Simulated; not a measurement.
# What PBE and CCSD(T) cost for CH4F2GeOSe

CH4F2GeOSe (SMILES C[O][Ge]([F])([F])[SeH]) has 10 atoms, and is taken here as neutral and with spin multiplicity 1. A run at the CCSD(T)/def2-TZVPP level (276 basis functions) needed 16 s, on one NVIDIA H100 GPU and 2 threads of an AMD EPYC 7R13 (Zen 3). Every run below took under a minute.

Neighbour distances include: Ge–Se 2.32 Å, Ge–F 1.71 to 1.72 Å, Ge–O 1.74 Å, C–O 1.42 Å. Single points, computed with an electronic-structure code. Each run used one NVIDIA H100 GPU and 2 threads of an AMD EPYC 7R13 (Zen 3).

| Method | Basis | Energy (hartree) | Correlation energy (hartree) | HOMO–LUMO gap (eV) | Dipole (D) | Wall time | Notes |
| --- | --- | --- | --- | --- | --- | --- | --- |
| PBE-D4 | def2-TZVPP (276 functions) | −4793.25668 | – | 4.60 | 2.80 | 6.5 s | also forces |
| r²SCAN-D4 | def2-TZVPP (276 functions) | −4794.09056 | – | 5.17 | 2.87 | 9.0 s | also forces |
| B3LYP-D4 | def2-TZVPP (276 functions) | −4794.34198 | – | 6.24 | 3.00 | 7.0 s | also forces |
| PBE0-D4 | def2-TZVPP (276 functions) | −4793.38909 | – | 6.82 | – | 9.5 s |  |
| ωB97X-V | def2-TZVPP (276 functions) | −4793.73292 | – | 11.35 | – | 12 s |  |
| B2PLYP | def2-TZVPP (276 functions) | −4793.31486 | – | – | – | 11 s | 22 frozen orbitals |
| MP2 | def2-QZVPP (526 functions) | −4791.59799 | −2.07259 | – | – | 8.0 s | 22 frozen orbitals |
| CCSD(T) | def2-TZVPP (276 functions) | −4790.91175 | −1.49129 | – | – | 16 s | 22 frozen orbitals |

No ratio to PBE-D4/def2-TZVPP is drawn for the higher levels, because of different settings or a GPU on a shared host.

The CCSD(T)/def2-TZVPP run was launched with `dft run in.yaml --threads 2 --pin off --events-out ev --progress --plain --max-ram 32768MiB --backend cuda --devices 0, --max-vram 18GiB`.

Times are wall-clock times, each measured once on a shared host, where other jobs can slow it. Other jobs may have used the GPU too. The times of the program are those of a development build of December 2026. Unless noted, its times include a search for a lower state from other starts. The results hold for the settings shown, and need not be converged.
